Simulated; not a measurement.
# Timings for CH5GaN2O: LDA, CCSD(T) and more

CH5GaN2O (SMILES C=[N][Ga]([NH2])[OH]) has 10 atoms, and is taken here as neutral and with spin multiplicity 1. A run at the CCSD(T)/def2-TZVPP level (242 basis functions) took 3.7 min, on 4 threads of an Arm Neoverse V2. Every run below took under five minutes.

Neighbour distances include: Ga–O 1.79 Å, Ga–N 1.80 to 1.86 Å, C–N 1.26 Å, O–H 0.96 Å. Single points, computed with an electronic-structure code. Each one ran with 4 threads of an Arm Neoverse V2.

| Method | Basis | Energy (hartree) | Correlation energy (hartree) | HOMO–LUMO gap (eV) | Dipole (D) | Wall time | Notes |
| --- | --- | --- | --- | --- | --- | --- | --- |
| LDA | def2-TZVPP (242 functions) | −2145.99786 | – | 3.30 | – | 1.2 s |  |
| BLYP-D4 | def2-TZVPP (242 functions) | −2150.85745 | – | 3.47 | – | 2.1 s |  |
| B97M-V | def2-TZVPP (242 functions) | −2150.41544 | – | 4.09 | – | 11 s |  |
| r²SCAN-D4 | def2-TZVPP (242 functions) | −2150.70029 | – | 3.90 | 1.67 | 4.8 s | also forces |
| HSE06-D4 | def2-TZVPP (242 functions) | −2150.31321 | – | 5.08 | – | 3.4 s |  |
| PBE0-D4 | def2-TZVPP (242 functions) | −2150.32508 | – | 5.87 | – | 3.2 s |  |
| ωB97X-V | def2-TZVPP (242 functions) | −2150.57976 | – | 10.50 | – | 8.0 s |  |
| PBE-QIDH | def2-TZVPP (242 functions) | −2149.95375 | – | – | – | 6.5 s | 13 frozen orbitals |
| MP2 | def2-QZVPP (467 functions) | −2149.32749 | −1.34808 | – | – | 25 s | 13 frozen orbitals |
| RPA@PBE | def2-TZVPP (242 functions) | −2149.46532 | −1.61330 | – | – | 6.0 s | 13 frozen orbitals |
| CCSD(T) | def2-TZVPP (242 functions) | −2149.02554 | −1.09774 | – | – | 3.7 min | 13 frozen orbitals |

With matching settings and hardware, PBE-QIDH/def2-TZVPP took about 5.2 times as long as LDA/def2-TZVPP, RPA@PBE/def2-TZVPP about 4.8 times and CCSD(T)/def2-TZVPP about 180 times. No ratio to LDA/def2-TZVPP is drawn for r²SCAN-D4/def2-TZVPP or MP2/def2-QZVPP, since the runs differ in settings.

The CCSD(T)/def2-TZVPP run was launched with `dft run in.yaml --threads 4 --pin off --events-out ev --progress --plain --max-ram 10444MiB`.

Each time is the wall time of a single run on a host shared with other jobs, which makes it rough. The program was a development build of December 2026, and later builds may differ in speed. Unless noted, its times include a search for a lower state from other starts. Results belong to these settings; their convergence is not shown here.
